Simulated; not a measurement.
# Timings for La3Nb2N6: PBE and r²SCAN

The system is a crystal of composition La3Nb2N6. A relaxation of cell and atoms at the r²SCAN level (11 atoms, 5×5×5 k mesh) needed 1.7 min, on 2 threads of an Arm Neoverse V2, building on an earlier run.

Starting cell: 11 atoms, space group I4/mmm, edges of 4.118, 4.118 and 10.605 Å, angles of 78.8°, 78.8° and 90°, 15.72 Å³ per atom. Relaxation of cell and atoms, computed with an electronic-structure code. Further output: DOS, populations and fields on a grid. Settings: plane waves to 500 eV with PAW; a 5×5×5 k mesh; no spin polarisation; started from an earlier run. r²SCAN took 1.7 min on 2 threads of an Arm Neoverse V2. Result: relaxed volume 15.22 Å³/atom, no gap.

Starting cell: 11 atoms, space group I4/mmm, edges of 10.483 Å, angles of 157.5°, 157.5° and 32°, 15.32 Å³ per atom. Relaxation of cell and atoms, run with an electronic-structure code. Settings: plane waves to 420 eV with PAW; a 14×14×14 k mesh; no spin polarisation. PBE took 14 min on 1 thread of an Arm Neoverse V2. Result: relaxed volume 15.32 Å³/atom, no gap.

The r²SCAN run was launched with `dft run input.yaml --threads 2 --pin off --max-ram 3584MiB --backend cpu --events-out ev --progress --plain --runs-dir out`.

Each time is the wall time of a single run on a shared host, where other jobs can slow it. The program was a development build of December 2026, and later builds may differ in speed. Results belong to these settings; their convergence is not shown here.
